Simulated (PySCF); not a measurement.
# C17H15O2P: results and run times by method

C17H15O2P (SMILES O=P(Cc1ccco1)(c1ccccc1)c1ccccc1) has 35 atoms, and is taken here as neutral and with spin multiplicity 1. An NMR calculation at the PBE0/pcSseg-2 level (937 basis functions) finished in 3.0 min in PySCF, on 4 threads of an Arm Neoverse V1. Every run below took under five minutes.

Neighbour distances include: P–O 1.50 Å, C–P 1.82 to 1.85 Å, C–O 1.35 to 1.36 Å, C–C 1.36 to 1.48 Å. NMR calculations, computed with PySCF 2.14.0 (with in-house routines). Settings: pcSseg-2 (937 functions); density fitting. Each run used 4 threads of an Arm Neoverse V1.
- KT3: 72 s; mean C shielding 58.9 ppm, mean H shielding 24.71 ppm, HOMO–LUMO gap 3.65 eV
- PBE0: 3.0 min; mean C shielding 50.6 ppm, mean H shielding 24.38 ppm, HOMO–LUMO gap 5.49 eV

No cost ratio is given, since the runs differ in settings.

Each time is the wall time of a single run on a host shared with other jobs, which makes it rough. The results hold for the settings shown, and need not be converged.
